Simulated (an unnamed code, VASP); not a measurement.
# How long does HSE06 take for Mo3Se6?

The system is a slab of composition Mo3Se6. A run at the HSE06 level (9 atoms, 6×6×1 k mesh) finished in 72 min in VASP, with 4 MPI ranks on an AMD EPYC 9R45 (Zen 5).

Starting cell: 9 atoms, edges of 3.282, 3.282 and 52.063 Å, angles of 90°, 90° and 60°. Relaxations of the atoms and part of the cell, run with the unnamed code. Settings: a 12×12×1 k mesh; no spin polarisation. Hardware for each run: 4 threads of an AMD EPYC 7R43 (Zen 3).

| Method | Basis | Gap (eV) |
| --- | --- | --- |
| LDA | PAW (an earlier set), 420 eV | 0.96 |
| PBEsol | PAW (an earlier set), 420 eV | 1.13 |
| r²SCAN-D3(BJ) | PAW (an earlier set), 500 eV | 1.15 |

No ratio to LDA is drawn for r²SCAN-D3(BJ), since the runs differ in settings.

Another structure of this composition: 9 atoms, edges of 3.279, 3.279 and 34.125 Å, angles of 90°, 90° and 120°. Single points with forces, stress, bands on a path and fields on a grid, run with VASP 6.6.1. Settings: plane waves to 520 eV with PAW (Mo_sv, Se); a 6×6×1 k mesh; no spin polarisation. Each one ran with 4 MPI ranks on an AMD EPYC 9R45 (Zen 5).

| Method | Gap (eV) | Largest force (eV/Å) | Wall time | Notes |
| --- | --- | --- | --- | --- |
| PBE-D3(BJ) | 0.97 | 0.009 | 53 s |  |
| HSE06 | 1.50 | 0.614 | 72 min | PRECFOCK = Fast |

At the same numerical settings on the same kind of machine, HSE06 took about 81 times as long as PBE-D3(BJ). The gap is 0.53 eV wider with HSE06 than with PBE-D3(BJ). The time of HSE06 includes a first step with PBE, which took 37 s.

Each step of the HSE06 run was launched with `mpirun -np 4 vasp_std > vasp.out`.

Times are wall-clock times, each measured once on a host shared with other jobs, which makes it rough. The unnamed code was a development build of December 2026. Gaps lie between the cell's highest filled and lowest empty level on the k mesh. The results hold for the settings shown, and need not be converged.
